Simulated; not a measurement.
# Timings for SnBrCl3: PBE and r²SCAN

The system is a crystal of composition SnBrCl3. A run at the r²SCAN level (10 atoms, 4×4×4 k mesh) took 3.8 min, on 1 thread of an Intel Xeon at 2.5 GHz (Skylake/Cascade Lake). Every run below took under ten minutes.

Cell: 10 atoms, space group Pmn2_1, edges of 9.137, 7.045 and 7.358 Å, angles of 90°, 47.36 Å³ per atom. Single points, run with an electronic-structure code. Settings: a 4×4×4 k mesh; no spin polarisation. Each run used 1 thread of an Intel Xeon at 2.5 GHz (Skylake/Cascade Lake).

| Method | Basis | Gap (eV) | Pressure (GPa) | Largest force (eV/Å) | Wall time | Notes |
| --- | --- | --- | --- | --- | --- | --- |
| PBE | PAW, 420 eV | 3.18 | – | – | 8.1 min | started from an earlier run; also bands on a path |
| r²SCAN | PAW, 500 eV | 3.69 | −0.9 | 0.313 | 3.8 min | also forces and stress |

No ratio is drawn from the two times, since the runs differ in settings.

The r²SCAN run was launched with `dft run input.yaml --threads 1 --pin off --max-ram 2560MiB --backend cpu --events-out ev --progress --plain --runs-dir out`.

Each time is the wall time of a single run on a host shared with other jobs, which makes it rough. The program was a development build of December 2026, and later builds may differ in speed. Gaps are read on the k mesh, which can miss the band edges. The results hold for the settings shown, and need not be converged.
